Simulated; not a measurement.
# Se3 at 11 levels of theory: results, times and hardware

Se3 has 3 atoms, and is taken here with a charge of −1 and with spin multiplicity 2. A run at the CCSD(T)/def2-SVPD level (123 basis functions) finished in 24 s, on 4 threads of an Arm Neoverse V1, building on an earlier run. Every run below took under a minute.

Neighbour distances: Se–Se 2.30 Å. Single points, run with an electronic-structure code. Settings: unrestricted; no search from other starts. Each one ran with 4 threads of an Arm Neoverse V1.

| Method | Basis | Energy (hartree) | Correlation energy (hartree) | Wall time | Notes |
| --- | --- | --- | --- | --- | --- |
| LDA | def2-TZVPD (171 functions) | −7194.53803 | – | 2.0 s | started from an earlier run |
| PBE-D4 | def2-TZVPD (171 functions) | −7203.71602 | – | 3.7 s | started from an earlier run |
| r²SCAN-D4 | def2-TZVPD (171 functions) | −7204.75046 | – | 8.5 s | started from an earlier run |
| HF | 6-31G (81 functions) | −7198.51515 | – | 1.9 s |  |
| B3LYP-D4 | def2-TZVPD (171 functions) | −7204.89355 | – | 6.5 s | started from an earlier run |
| LC-ωPBE | def2-TZVPD (171 functions) | −7203.76431 | – | 12 s | started from an earlier run |
| r²SCAN0-D4 | def2-TZVPD (171 functions) | −7204.72072 | – | 12 s | started from an earlier run |
| PBE-QIDH | def2-TZVPD (171 functions) | −7202.96761 | – | 13 s | 27 frozen orbitals; started from an earlier run |
| MP2 | def2-TZVPD (171 functions) | −7200.42602 | −0.80674 | 7.5 s | 27 frozen orbitals; started from an earlier run |
| RPA@PBE | def2-TZVPD (171 functions) | −7200.75869 | −1.20236 | 6.0 s | 27 frozen orbitals; started from an earlier run |
| CCSD(T) | def2-SVPD (123 functions) | −7199.47198 | −0.74362 | 24 s | 27 frozen orbitals; started from an earlier run |

No ratio to PBE-D4/def2-TZVPD is drawn for the higher levels, because of different settings or a start from an earlier run.

The CCSD(T)/def2-SVPD run was launched with `dft run in.yaml --threads 4 --pin off --events-out ev --progress --plain --max-ram 3916MiB`.

Times are wall-clock times, each measured once on a host shared with other jobs, which makes it rough. The program was a development build of December 2026, and later builds may differ in speed. Results belong to these settings; their convergence is not shown here.
